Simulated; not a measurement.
# What LDA and CCSD(T) cost for C7H14O2

C7H14O2 (SMILES COC(=O)CC(C)(C)C) has 23 atoms, and is taken here as neutral and with spin multiplicity 1. A run at the CCSD(T)/def2-SVP level (196 basis functions) finished in 28 s, on one NVIDIA H100 GPU and 5 threads of an AMD EPYC 7R13 (Zen 3). Every run below took under a minute.

Neighbour distances: C–O 1.20 to 1.42 Å, C–C 1.50 to 1.54 Å, C–H 1.09 Å. Single points, run with an electronic-structure code. Each run used one NVIDIA H100 GPU and 5 threads of an AMD EPYC 7R13 (Zen 3).

| Method | Basis | Energy (hartree) | Correlation energy (hartree) | HOMO–LUMO gap (eV) | Dipole (D) | Wall time | Notes |
| --- | --- | --- | --- | --- | --- | --- | --- |
| LDA | def2-TZVPP (475 functions) | −422.15079 | – | 5.26 | – | 14 s |  |
| BLYP-D4 | def2-TZVPP (475 functions) | −425.66869 | – | 5.35 | – | 21 s |  |
| B97M-V | def2-TZVPP (475 functions) | −425.77906 | – | 6.14 | – | 23 s |  |
| r²SCAN-D4 | def2-TZVPP (475 functions) | −425.57376 | – | 5.91 | 1.73 | 21 s | also forces |
| HSE06-D4 | def2-TZVPP (475 functions) | −425.30298 | – | 7.29 | – | 22 s |  |
| PBE0-D4 | def2-TZVPP (475 functions) | −425.32817 | – | 8.08 | – | 25 s |  |
| ωB97X-V | def2-TZVPP (475 functions) | −425.69033 | – | 12.84 | – | 23 s |  |
| B2PLYP | def2-TZVPP (475 functions) | −425.45160 | – | – | – | 26 s | 9 frozen orbitals |
| MP2 | def2-TZVPP (475 functions) | −424.81370 | −1.67494 | – | – | 27 s | 9 frozen orbitals |
| RPA@PBE | def2-TZVPP (475 functions) | −425.75896 | −2.71752 | – | – | 18 s | 9 frozen orbitals |
| CCSD(T) | def2-SVP (196 functions) | −424.15118 | −1.49097 | – | – | 28 s | 9 frozen orbitals |

No ratio to LDA/def2-TZVPP is drawn for the higher levels, because of different settings or a GPU on a shared host. A busy host probably lengthened these runs.

The CCSD(T)/def2-SVP run was launched with `dft run in.yaml --threads 5 --pin off --events-out ev --progress --plain --max-ram 66560MiB --backend cuda --devices 0, --max-vram 37GiB`.

Times are wall-clock times, each measured once on a host shared with other jobs, which makes it rough. Other jobs may have used the GPU too. The program was a development build of December 2026, and later builds may differ in speed. Unless noted, its times include a search for a lower state from other starts. The results hold for the settings shown, and need not be converged.
